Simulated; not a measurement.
# Ge2SbP3 at 2 levels of theory: results, times and hardware

The system is a crystal of composition Ge2SbP3. A relaxation of cell and atoms at the r²SCAN+rVV10 level (6 atoms, 10×10×10 k mesh) took 5.5 min, on 2 threads of an Arm Neoverse V2.

Starting cell: 6 atoms, space group Immm, edges of 8.308 Å, angles of 160.7°, 143.7° and 41.4°, 18.67 Å³ per atom. Relaxation of cell and atoms, run with an electronic-structure code. Further output: fields on a grid. Settings: plane waves to 500 eV with PAW; a 10×10×10 k mesh; no spin polarisation. r²SCAN+rVV10 took 5.5 min on 2 threads of an Arm Neoverse V2. Result: relaxed volume 18.92 Å³/atom, no gap.

Starting cell: 6 atoms, space group Immm, edges of 7.360 Å, angles of 146.9°, 134.6° and 57.3°, 25.64 Å³ per atom. Relaxation of cell and atoms, run with an electronic-structure code. Settings: plane waves to 420 eV with PAW; a 6×6×6 k mesh; no spin polarisation. PBEsol took 16 s on 2 threads of an AMD EPYC 9R45 (Zen 5). Result: relaxed volume 18.32 Å³/atom, no gap.

The r²SCAN+rVV10 run was launched with `dft run input.yaml --threads 2 --pin off --max-ram 2211MiB --backend cpu --events-out ev --progress --plain --runs-dir out`.

Times are wall-clock times, each measured once on a shared host, where other jobs can slow it. The times of the program are those of a development build of December 2026. The results hold for the settings shown, and need not be converged.
